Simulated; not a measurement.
# What HF and r²SCAN cost for CH5GeS

CH5GeS (SMILES C[SH]=[GeH]) has 8 atoms, and is taken here as neutral and with spin multiplicity 2. A run at the r²SCAN-D4/def2-SVP level (89 basis functions) took 2.7 s, on 2 threads of an Arm Neoverse V2. Every run below took under ten seconds.

Neighbour distances include: Ge–S 2.36 Å, C–S 1.89 Å, Ge–H 1.64 Å, S–H 1.34 Å. Single points, run with an electronic-structure code. Settings: unrestricted. Each one ran with 2 threads of an Arm Neoverse V2.
- r²SCAN-D4 (def2-SVP, 89 functions; no search from other starts): 2.7 s; energy −2515.77500 hartree
- HF (STO-3G, 37 functions): 0.22 s; energy −2485.13191 hartree

No ratio is drawn from the two times, since the runs differ in settings.

The r²SCAN-D4/def2-SVP run was launched with `dft run input.yaml --threads 2 --pin off --max-ram 4350MiB --events-out events.jsonl --progress --plain --runs-dir runs`.

Each time is the wall time of a single run on a shared host, where other jobs can slow it. The program was a development build of December 2026, and later builds may differ in speed. Unless noted, its times include a search for a lower state from other starts. The results hold for the settings shown, and need not be converged.
